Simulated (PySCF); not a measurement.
# C3H7Cl3O2Si: results and run times by method

C3H7Cl3O2Si (SMILES CO[SiH](OC)C(Cl)(Cl)Cl) has 16 atoms, and is taken here as neutral and with spin multiplicity 1. An NMR calculation at the PBE0/pcSseg-1 level (216 basis functions) needed 39 s in PySCF, on 1 thread of an Arm Neoverse V1. Every run below took under a minute.

Neighbour distances include: C–Cl 1.78 to 1.79 Å, Si–O 1.64 Å, Si–C 1.93 Å, C–O 1.40 to 1.41 Å. NMR calculations, run with PySCF 2.14.0 (with in-house routines). Settings: pcSseg-1 (216 functions); density fitting. Hardware for each run: 1 thread of an Arm Neoverse V1.

| Method | Mean C shielding (ppm) | Mean H shielding (ppm) | HOMO–LUMO gap (eV) | Wall time | Notes |
| --- | --- | --- | --- | --- | --- |
| CAM-B3LYP | 110.8 | 27.50 | 9.89 | 52 s |  |
| PBE0 | 112.3 | 27.42 | 7.27 | 39 s | also field gradients |

No ratio is drawn from the two times, since the runs differ in settings.

Each time is the wall time of a single run on a shared host, where other jobs can slow it. Results belong to these settings; their convergence is not shown here.
